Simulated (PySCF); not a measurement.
# C7H15B at 2 levels of theory: results, times and hardware

C7H15B (SMILES CCC1BCCCC1) has 23 atoms, and is taken here as neutral and with spin multiplicity 1. An NMR calculation at the PBE0/pcSseg-1 level (211 basis functions) took 84 s in PySCF, on 1 thread of an Arm Neoverse N1.

Neighbour distances: C–C 1.52 to 1.53 Å, B–C 1.56 to 1.57 Å, C–H 1.10 to 1.12 Å, B–H 1.22 Å. NMR calculations, computed with PySCF 2.14.0 (with in-house routines). Settings: pcSseg-1 (211 functions); density fitting. Each one ran with 1 thread of an Arm Neoverse N1.
- B97-2: 69 s; mean C shielding 154.5 ppm, mean H shielding 29.67 ppm, HOMO–LUMO gap 6.80 eV
- PBE0 (also field gradients and fields on a grid): 84 s; mean C shielding 155.0 ppm, mean H shielding 29.55 ppm, HOMO–LUMO gap 7.01 eV

No ratio is drawn from the two times, since the runs differ in settings.

Each time is the wall time of a single run on a shared host, where other jobs can slow it. The results hold for the settings shown, and need not be converged.
